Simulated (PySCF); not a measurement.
# How long does PBE0 take for C4H10GeN2Si?

C4H10GeN2Si (SMILES [NH2][GeH2][SiH2]n1cccc1) has 18 atoms, and is taken here as neutral and with spin multiplicity 1. An NMR calculation at the PBE0/pcSseg-1 level (217 basis functions) finished in 89 s in PySCF, on 1 thread of an Arm Neoverse N1.

Neighbour distances include: Ge–Si 2.35 Å, Ge–N 1.82 Å, Si–N 1.75 Å, C–N 1.37 Å. NMR calculation with field gradients, computed with PySCF 2.14.0 (with in-house routines). Settings: pcSseg-1 (217 functions); density fitting. PBE0 took 89 s on 1 thread of an Arm Neoverse N1. Result: mean C shielding 63.4 ppm, mean H shielding 27.12 ppm, HOMO–LUMO gap 5.95 eV.

Another geometry was used too. Neighbour distances include: Ge–Si 2.33 Å, Ge–N 1.82 Å, Si–N 1.74 Å, C–N 1.37 Å. NMR calculation, run with PySCF 2.14.0 (with in-house routines). Settings: 6-31G* (154 functions); density fitting. KT3 took 38 s on 1 thread of an Intel Xeon at 2.8 GHz. Result: mean C shielding 90.5 ppm, mean H shielding 28.03 ppm, HOMO–LUMO gap 3.89 eV.

Times are wall-clock times, each measured once on a shared host, where other jobs can slow it. The results hold for the settings shown, and need not be converged.
